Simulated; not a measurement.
# C5H11ClO: results and run times by method

C5H11ClO (SMILES COCCC(C)Cl) has 18 atoms, and is taken here as neutral and with spin multiplicity 1. A run at the r²SCAN-D4/def2-SVP level (157 basis functions) finished in 2.0 s, on 4 threads of an Arm Neoverse V1.

Neighbour distances: C–Cl 1.80 Å, C–O 1.40 to 1.41 Å, C–C 1.52 to 1.53 Å, C–H 1.09 to 1.10 Å. Single points, run with an electronic-structure code. Hardware for each run: 4 threads of an Arm Neoverse V1.
- r²SCAN-D4 (def2-SVP, 157 functions; no search from other starts): 2.0 s; energy −732.03364 hartree
- HF (STO-3G, 50 functions): 0.22 s; energy −721.87696 hartree

No ratio is drawn from the two times, since the runs differ in settings.

The r²SCAN-D4/def2-SVP run was launched with `dft run input.yaml --threads 4 --pin off --max-ram 7830MiB --events-out events.jsonl --progress --plain --runs-dir runs`.

Each time is the wall time of a single run on a host shared with other jobs, which makes it rough. The program was a development build of December 2026, and later builds may differ in speed. Unless noted, its times include a search for a lower state from other starts. Results belong to these settings; their convergence is not shown here.
